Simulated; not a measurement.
# Sn2SiH3: results and run times by method

Sn2SiH3 has 6 atoms, and is taken here as neutral and with spin multiplicity 2. A run at the CCSD(T)/def2-SVP level (85 basis functions) finished in 57 s, on 1 thread of an Intel Xeon Platinum 8259CL (Cascade Lake).

Neighbour distances: Sn–Sn 3.31 Å, Sn–Si 2.64 Å, Sn–H 1.98 Å, Si–H 1.50 Å. Single points, run with an electronic-structure code. Settings: unrestricted; core potential. Each one ran with 1 thread of an Intel Xeon Platinum 8259CL (Cascade Lake).

| Method | Basis | Energy (hartree) | Correlation energy (hartree) | Wall time | Notes |
| --- | --- | --- | --- | --- | --- |
| MP2 | def2-TZVPP (184 functions) | −718.11525 | −0.74569 | 2.2 min | 13 frozen orbitals |
| CCSD(T) | def2-SVP (85 functions) | −717.60163 | −0.34733 | 57 s | 13 frozen orbitals |

No ratio is drawn from the two times, since the runs differ in settings.

The CCSD(T)/def2-SVP run was launched with `dft run input.yaml --threads 1 --pin off --max-ram 2610MiB --events-out events.jsonl --progress --plain --runs-dir runs`.

Each time is the wall time of a single run on a host shared with other jobs, which makes it rough. The program was a development build of December 2026, and later builds may differ in speed. Unless noted, its times include a search for a lower state from other starts. The results hold for the settings shown, and need not be converged.
